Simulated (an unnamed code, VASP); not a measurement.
# What HSE06 cost for Mg3ZnO4

The system is a periodic cell of composition Mg3ZnO4. A run at the HSE06 level (64 atoms, 1×1×1 k mesh) finished in 20 min in VASP, on one NVIDIA H100 GPU and 1 MPI rank on an AMD EPYC 7R13 (Zen 3).

Cell: 64 atoms, space group Pm, edges of 8.456 Å, angles of 90°, 9.45 Å³ per atom. Single point with forces and stress, computed with VASP 6.6.1. Settings: plane waves to 520 eV with PAW (Mg, O, Zn); a 1×1×1 k mesh; no spin polarisation. HSE06 (PRECFOCK = Fast) took 20 min on one NVIDIA H100 GPU and 1 MPI rank on an AMD EPYC 7R13 (Zen 3). Result: gap 4.81 eV, pressure −0.8 GPa, largest force 0.171 eV/Å.

The time of HSE06 includes a first step with PBE, which took 3.0 min. A busy host probably lengthened the run of HSE06.

Starting cell: 64 atoms, space group P1, edges of 8.454 Å, angles of 90°, 9.44 Å³ per atom. Relaxation of the atoms and part of the cell, computed with the unnamed code. Further output: populations. Settings: plane waves to 420 eV with PAW; a 1×1×1 shifted k mesh; no spin polarisation; symmetry off; PBEsol. Result: relaxed volume 9.45 Å³/atom, gap 4.00 eV.

Each step of the HSE06 run was launched with `mpirun -np 1 vasp_gam > vasp.out`.

Each time is the wall time of a single run on a shared host, where other jobs can slow it. Other jobs may have used the GPU too. The unnamed code was a development build of December 2026. Gaps are read on the k mesh, which can miss the band edges. The 1×1×1 mesh is coarse, and a denser one would cost more. Results belong to these settings; their convergence is not shown here.
